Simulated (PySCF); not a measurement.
# What TPSS and PBE0 cost for C4H11FN2

C4H11FN2 (SMILES NCC(CN)CF) has 18 atoms, and is taken here as neutral and with spin multiplicity 1. A run at the PBE0/def2-SVP level (153 basis functions) finished in 14 s in PySCF, on 1 thread of an Arm Neoverse N1. Every run below took under a minute.

Neighbour distances include: C–F 1.38 Å, C–N 1.45 Å, C–C 1.53 to 1.54 Å, N–H 1.01 to 1.02 Å. Single points, computed with PySCF 2.14.0 (with in-house routines). Settings: density fitting. Each one ran with 1 thread of an Arm Neoverse N1.
- TPSS (6-311G**, 192 functions; continuum solvent, dichloromethane): 28 s; energy −368.53273 hartree, HOMO–LUMO gap 6.19 eV, dipole 3.86 D
- PBE0 (def2-SVP, 153 functions; continuum solvent, cyclohexane): 14 s; energy −367.69693 hartree, HOMO–LUMO gap 8.25 eV, dipole 3.60 D

No cost ratio is given, since the runs differ in settings.

Times are wall-clock times, each measured once on a host shared with other jobs, which makes it rough. The results hold for the settings shown, and need not be converged.
